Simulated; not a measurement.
# LiTl: results and run times by method

The system is a crystal of composition LiTl. A relaxation of cell and atoms at the r²SCAN level (2 atoms, 12×12×12 k mesh) took 23 s, on 1 thread of an Arm Neoverse V1.

Starting cell: 2 atoms, space group Pm-3m, edges of 3.438 Å, angles of 90°, 20.32 Å³ per atom. Relaxations of cell and atoms, computed with an electronic-structure code. Settings: no spin polarisation.

| Method | Basis | k mesh | Relaxed volume (Å³/atom) | Gap (eV) | Wall time | Hardware |
| --- | --- | --- | --- | --- | --- | --- |
| PBE | PAW, 420 eV | 12×12×12 | 21.44 | none | 10 s | 1 thread, Arm Neoverse V1 |
| PBEsol | PAW, 420 eV | 14×14×14 | 19.95 | none | 8.6 s | 1 thread, Arm Neoverse V2 |
| r²SCAN | PAW, 500 eV | 12×12×12 | 20.59 | none | 23 s | 1 thread, Arm Neoverse V1 |

No ratio to PBE is drawn for r²SCAN, since the runs differ in settings.

The r²SCAN run was launched with `dft run input.yaml --threads 1 --pin off --max-ram 3072MiB --backend cpu --events-out ev --progress --plain --runs-dir out`.

Each time is the wall time of a single run on a shared host, where other jobs can slow it. The program was a development build of December 2026, and later builds may differ in speed. The results hold for the settings shown, and need not be converged.
